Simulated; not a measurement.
# The cost of calculations on Hg6Te6

Hg6Te6 has 12 atoms, and is taken here as neutral and with spin multiplicity 1. A run at the PBE0-D4/def2-SVP level (348 basis functions) needed 79 s, on 4 threads of an Arm Neoverse V1, building on an earlier run.

Neighbour distances: Hg–Hg 2.91 to 3.26 Å, Hg–Te 2.69 to 3.22 Å, Te–Te 2.71 to 2.91 Å. No bond of normal length joins Hg5Te6 and Hg, which come within 3.39 Å. Single points, computed with an electronic-structure code. Settings: def2-SVP (348 functions); no search from other starts; core potential; started from an earlier run. Each run used 4 threads of an Arm Neoverse V1.

| Method | Energy (hartree) | HOMO–LUMO gap (eV) | Dipole (D) | Wall time | Notes |
| --- | --- | --- | --- | --- | --- |
| PBE-D4 | −2529.62049 | 1.01 | – | 20 s |  |
| r²SCAN-D4 | −2530.43171 | 1.18 | – | 47 s |  |
| PBE0-D4 | −2529.46216 | 2.30 | 2.19 | 79 s | also forces |

No ratio to PBE-D4 is drawn for r²SCAN-D4 or PBE0-D4, because of different settings or a start from an earlier run.

The PBE0-D4 run was launched with `dft run in.yaml --threads 4 --pin off --events-out ev --progress --plain --max-ram 6963MiB`.

Times are wall-clock times, each measured once on a shared host, where other jobs can slow it. The times of the program are those of a development build of December 2026. The results hold for the settings shown, and need not be converged.
